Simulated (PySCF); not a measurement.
# How long does B3LYP take for C2H8OP2Si2?

C2H8OP2Si2 (SMILES CC(=O)[SiH]1P[SiH2]P1) has 15 atoms, and is taken here as neutral and with spin multiplicity 1. An NMR calculation at the B3LYP/pcSseg-1 level (187 basis functions) took 46 s in PySCF, on 1 thread of an Intel Xeon Platinum 8259CL (Cascade Lake). Every run below took under a minute.

Neighbour distances include: Si–P 2.26 to 2.29 Å, Si–C 1.95 Å, C–O 1.21 Å, C–C 1.50 Å. NMR calculations, run with PySCF 2.14.0 (with in-house routines). Settings: pcSseg-1 (187 functions); density fitting. Hardware for each run: 1 thread of an Intel Xeon Platinum 8259CL (Cascade Lake).

| Method | Mean C shielding (ppm) | Mean H shielding (ppm) | HOMO–LUMO gap (eV) | Wall time | Notes |
| --- | --- | --- | --- | --- | --- |
| B3LYP | 41.0 | 27.86 | 5.03 | 46 s |  |
| PBE0 | 43.1 | 27.54 | 5.54 | 43 s | continuum solvent, acetonitrile |

No cost ratio is given, since the runs differ in settings.

Each time is the wall time of a single run on a shared host, where other jobs can slow it. Results belong to these settings; their convergence is not shown here.
